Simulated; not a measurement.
# How long does r²SCAN take for Ba2Fe4AsP3?

The system is a crystal of composition Ba2Fe4AsP3. A run at the r²SCAN level (10 atoms, 8×6×8 k mesh) finished in 5.1 min, on 2 threads of an Arm Neoverse N1. Every run below took under ten minutes.

Cell: 10 atoms, space group Amm2, edges of 5.458, 5.464 and 6.816 Å, angles of 90°, 113.6° and 90°, 18.63 Å³ per atom. Single points with forces, stress, Bader charges and fields on a grid, run with an electronic-structure code. Settings: plane waves to 500 eV with PAW; an 8×6×8 k mesh; no spin polarisation. Each run used 2 threads of an Arm Neoverse N1.

| Method | Gap (eV) | Pressure (GPa) | Largest force (eV/Å) | Wall time |
| --- | --- | --- | --- | --- |
| PBE | none | −0.9 | 0.101 | 3.9 min |
| r²SCAN | none | −3.1 | 0.389 | 5.1 min |

No cost ratio is given, since the runs differ in settings.

The r²SCAN run was launched with `dft run input.yaml --threads 2 --pin off --max-ram 4096MiB --backend cpu --events-out ev --progress --plain --runs-dir out`.

Each time is the wall time of a single run on a shared host, where other jobs can slow it. The program was a development build of December 2026, and later builds may differ in speed. Results belong to these settings; their convergence is not shown here.
